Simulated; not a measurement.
The cost of calculations on C2H4BN

C2H4BN has 8 atoms, and is taken here as neutral and with spin multiplicity 1. A run at the CCSD(T)/def2-SVP level (76 basis functions) finished in 2.9 s, on 1 thread of an Arm Neoverse V2. Every run below took under ten seconds.

Neighbour distances include: C–N 1.36 Å, B–N 1.25 Å, C–C 1.34 Å, C–H 1.09 to 1.10 Å. Single points, run with an electronic-structure code. Settings: def2-SVP (76 functions). Each run used 1 thread of an Arm Neoverse V2.

Method   Energy (hartree)  Correlation energy (hartree)  Wall time  Notes
BLYP     −158.02176        –                             1.2 s
PBE      −157.87203        –                             1.2 s
r²SCAN   −157.98191        –                             2.3 s
HF       −157.06127        –                             0.26 s
B3LYP    −158.09277        –                             1.4 s
PBE0-D4  −157.88983        –                             1.2 s
ωB97M-V  −158.00928        –                             5.4 s
B2PLYP   −157.91153        –                             1.9 s      4 frozen orbitals
MP2      −157.56874        −0.50746                      0.58 s     4 frozen orbitals
RPA@PBE  −157.85033        −0.81968                      1.9 s      4 frozen orbitals
CCSD(T)  −157.62286        −0.56159                      2.9 s      4 frozen orbitals

At the same numerical settings on the same kind of machine, ωB97M-V took about 4.6 times as long as PBE, B2PLYP about 1.6 times and RPA@PBE about 1.6 times. No ratio to PBE is drawn for MP2 or CCSD(T), because of different settings or a very short run. MP2 gives 90 % of the correlation energy of CCSD(T).

The CCSD(T) run was launched with:
    dft run input.yaml --threads 1 --pin off --max-ram 3480MiB --events-out events.jsonl --progress --plain --runs-dir runs

Times are wall-clock times, each measured once on a host shared with other jobs, which makes it rough. The program was a development build of December 2026, and later builds may differ in speed. Unless noted, its times include a search for a lower state from other starts. The results hold for the settings shown, and need not be converged.
